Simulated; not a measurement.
C3H5Be: results and run times by method

C3H5Be has 9 atoms, and is taken here as neutral and with spin multiplicity 2. A run at the r²SCAN-D4/def2-SVP level (76 basis functions) finished in 4.2 s, on 1 thread of an Intel Xeon Platinum 8375C (Ice Lake). Every run below took under ten seconds.

Neighbour distances: C–C 1.24 to 1.34 Å, Be–C 1.96 to 2.12 Å, C–H 1.05 to 1.08 Å, Be–H 1.30 to 1.31 Å. Single points, run with an electronic-structure code. Settings: unrestricted. Hardware for each run: 1 thread of an Intel Xeon Platinum 8375C (Ice Lake).

Method     Basis                    Energy (hartree)  Wall time  Notes
r²SCAN-D4  def2-SVP (76 functions)  −131.72354        4.2 s      no search from other starts
HF         STO-3G (25 functions)    −129.38507        0.36 s

No cost ratio is given, since the runs differ in settings. ⟨S²⟩ of the unrestricted determinant reaches 1.09, against 0.75 for a pure spin state.

The r²SCAN-D4/def2-SVP run was launched with:
    dft run input.yaml --threads 1 --pin off --max-ram 2610MiB --events-out events.jsonl --progress --plain --runs-dir runs

Times are wall-clock times, each measured once on a host shared with other jobs, which makes it rough. The program was a development build of December 2026, and later builds may differ in speed. Unless noted, its times include a search for a lower state from other starts. Results belong to these settings; their convergence is not shown here.
